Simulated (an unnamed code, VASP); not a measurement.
# ZnSnCl4: results and run times by method

The system is a crystal of composition ZnSnCl4. A relaxation of cell and atoms at the r²SCAN+rVV10 level (6 atoms, 4×4×4 k mesh) finished in 63 s in the unnamed code, on 2 threads of an Arm Neoverse V1.

Starting cell: 6 atoms, space group P4/mmm, edges of 5.093, 5.093 and 7.725 Å, angles of 90°, 33.39 Å³ per atom. Relaxation of cell and atoms, run with the unnamed code. Further output: fields on a grid. Settings: plane waves to 500 eV with PAW; a 4×4×4 k mesh; no spin polarisation. r²SCAN+rVV10 took 63 s on 2 threads of an Arm Neoverse V1. Result: relaxed volume 33.22 Å³/atom, no gap.

The cell is the same as at the start above. Single point with forces and stress, run with VASP 6.6.1. Settings: plane waves to 500 eV with PAW (Cl, Sn_d, Zn); a 6×6×4 k mesh; no spin polarisation; PBEsol. Result: no gap, pressure −0.1 GPa, largest force 0.026 eV/Å.

The r²SCAN+rVV10 run was launched with `dft run input.yaml --threads 2 --pin off --max-ram 2211MiB --backend cpu --events-out ev --progress --plain --runs-dir out`.

Each time is the wall time of a single run on a host shared with other jobs, which makes it rough. The unnamed code was a development build of December 2026, and later builds may differ in speed. The results hold for the settings shown, and need not be converged.
